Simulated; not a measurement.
# What PBE and CCSDT(Q) cost for MgSe

MgSe has 2 atoms, and is taken here as neutral and with spin multiplicity 3, which need not be its ground state. A run at the CCSDT(Q)/aug-cc-pVDZ level (63 basis functions) needed 68 s, on 1 thread of an Arm Neoverse N1. Every run below took under five minutes.

Neighbour distances: Mg–Se 2.57 Å. Single points, computed with an electronic-structure code. Hardware for each run: 1 thread of an Arm Neoverse N1.

| Method | Basis | Energy (hartree) | Correlation energy (hartree) | Wall time | Notes |
| --- | --- | --- | --- | --- | --- |
| PBE | aug-cc-pVDZ (63 functions) | −2601.10461 | – | 17 s | unrestricted |
| B97M-V | aug-cc-pVDZ (63 functions) | −2601.10118 | – | 48 s | unrestricted |
| r²SCAN | aug-cc-pVDZ (63 functions) | −2601.55223 | – | 17 s | unrestricted |
| HF | aug-cc-pVDZ (63 functions) | −2599.45178 | – | 2.8 s | unrestricted |
| B3LYP | aug-cc-pVDZ (63 functions) | −2601.64695 | – | 9.0 s | unrestricted |
| PBE0 | aug-cc-pVDZ (63 functions) | −2601.20244 | – | 6.0 s | unrestricted |
| ωB97M-V | aug-cc-pVDZ (63 functions) | −2601.44494 | – | 34 s | unrestricted |
| B2PLYP | aug-cc-pVDZ (63 functions) | −2601.05419 | – | 9.0 s | 19 frozen orbitals; unrestricted |
| RPA@PBE | aug-cc-pVDZ (63 functions) | −2599.65297 | −0.22102 | 22 s | 19 frozen orbitals; unrestricted |
| CCSD(T) | aug-cc-pVDZ (63 functions) | −2599.58226 | −0.13048 | 20 s | 19 frozen orbitals; unrestricted |
| CCSDT | STO-3G (27 functions) | −2570.64878 | −0.01487 | 1.6 s | 19 frozen orbitals; restricted open-shell |
| CCSDT(Q) | aug-cc-pVDZ (63 functions) | −2599.58332 | −0.13154 | 68 s | 19 frozen orbitals; unrestricted |

No ratio to PBE/aug-cc-pVDZ is drawn for the higher levels, because of different settings or searches for a lower state. CCSDT(Q)/aug-cc-pVDZ lies 1.06 millihartree below CCSD(T)/aug-cc-pVDZ.

The CCSDT(Q)/aug-cc-pVDZ run was launched with `dft run in.yaml --threads 1 --pin off --events-out ev --progress --plain --max-ram 2393MiB`.

Times are wall-clock times, each measured once on a shared host, where other jobs can slow it. The times of the program are those of a development build of December 2026. Unless noted, its times include a search for a lower state from other starts. The results hold for the settings shown, and need not be converged.
